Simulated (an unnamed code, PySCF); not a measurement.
# C2H11FN2Si2: results and run times by method

C2H11FN2Si2 (SMILES N[SiH](F)NCC[SiH3]) has 18 atoms, and is taken here as neutral and with spin multiplicity 1. A run at the CCSD(T)/def2-SVP level (161 basis functions) needed 57 s in the unnamed code, on 4 threads of an Arm Neoverse V1.

Neighbour distances include: Si–F 1.65 Å, Si–N 1.72 to 1.73 Å, Si–C 1.90 Å, C–N 1.46 Å. Single points, run with the unnamed code. Hardware for each run: 4 threads of an Arm Neoverse V1.

| Method | Basis | Energy (hartree) | Correlation energy (hartree) | Wall time | Notes |
| --- | --- | --- | --- | --- | --- |
| MP2 | def2-TZVPP (393 functions) | −869.89543 | −1.27478 | 14 s | 15 frozen orbitals |
| CCSD(T) | def2-SVP (161 functions) | −869.17390 | −1.11459 | 57 s | 15 frozen orbitals |

No cost ratio is given, since the runs differ in settings.

Another geometry was used too. Neighbour distances include: Si–F 1.62 Å, Si–N 1.71 to 1.72 Å, Si–C 1.90 Å, C–N 1.44 Å. NMR calculation with field gradients and fields on a grid, run with PySCF 2.14.0 (with in-house routines). Settings: pcSseg-1 (188 functions); density fitting; PBE0. Result: mean C shielding 155.9 ppm, mean H shielding 29.21 ppm, HOMO–LUMO gap 8.06 eV.

Another geometry was used too. Neighbour distances include: Si–F 1.62 Å, Si–N 1.71 Å, Si–C 1.90 Å, C–N 1.45 Å. Single point, computed with the unnamed code. Settings: def2-SVP (161 functions); no search from other starts. r²SCAN-D4 took 2.8 s on 4 threads of an Arm Neoverse V1. Result: energy −870.66697 hartree.

The CCSD(T)/def2-SVP run was launched with `dft run input.yaml --threads 4 --pin off --max-ram 7830MiB --events-out events.jsonl --progress --plain --runs-dir runs`.

Each time is the wall time of a single run on a shared host, where other jobs can slow it. The unnamed code was a development build of December 2026, and later builds may differ in speed. Unless noted, its times include a search for a lower state from other starts. Results belong to these settings; their convergence is not shown here.
